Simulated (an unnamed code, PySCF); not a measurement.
# Timings for C3H7BrGe: PBE and more

C3H7BrGe (SMILES [GeH3][CH]1CC1Br) has 12 atoms, and is taken here as neutral and with spin multiplicity 1.

Neighbour distances include: C–Br 1.91 Å, Ge–C 1.94 Å, C–C 1.49 to 1.51 Å, Ge–H 1.54 Å. NMR calculations, run with PySCF 2.14.0 (with in-house routines). Settings: pcSseg-1 (168 functions); density fitting. Hardware for each run: 1 thread of an Arm Neoverse V1.

| Method | Mean C shielding (ppm) | Mean H shielding (ppm) | HOMO–LUMO gap (eV) | Wall time |
| --- | --- | --- | --- | --- |
| BP86 | 158.3 | 28.86 | 5.21 | 26 s |
| PBE | 159.0 | 28.83 | 5.21 | 26 s |
| B3LYP | 159.5 | 29.10 | 6.98 | 18 s |
| CAM-B3LYP | 164.6 | 29.07 | 9.94 | 26 s |
| PBE0 | 165.9 | 28.95 | 7.47 | 18 s |

On like hardware and at like settings, PBE0 took about 0.68 times as long as PBE. A ratio under one can come from fewer iterations or a quieter host.

Another geometry was used too. Neighbour distances include: C–Br 1.93 Å, Ge–C 1.95 Å, C–C 1.49 to 1.52 Å, Ge–H 1.54 Å. Single points, run with the unnamed code. Each run used 2 threads of an Intel Xeon Platinum 8259CL (Cascade Lake).

| Method | Basis | Energy (hartree) | Correlation energy (hartree) | Notes |
| --- | --- | --- | --- | --- |
| MP2 | def2-TZVPP (287 functions) | −4766.50418 | −1.04600 | 21 frozen orbitals |
| CCSD(T) | def2-SVP (141 functions) | −4765.70033 | −0.94843 | 21 frozen orbitals |

Another geometry was used too. Neighbour distances include: C–Br 1.93 Å, Ge–C 1.96 Å, C–C 1.49 to 1.51 Å, Ge–H 1.49 to 1.50 Å. Single point, run with the unnamed code. Settings: def2-SVP (141 functions); no search from other starts. r²SCAN-D4 result: energy −4768.89974 hartree, HOMO–LUMO gap 5.81 eV.

The CCSD(T)/def2-SVP run was launched with `dft run input.yaml --threads 2 --pin off --max-ram 5220MiB --events-out events.jsonl --progress --plain --runs-dir runs`.

Times are wall-clock times, each measured once on a host shared with other jobs, which makes it rough. The results hold for the settings shown, and need not be converged.
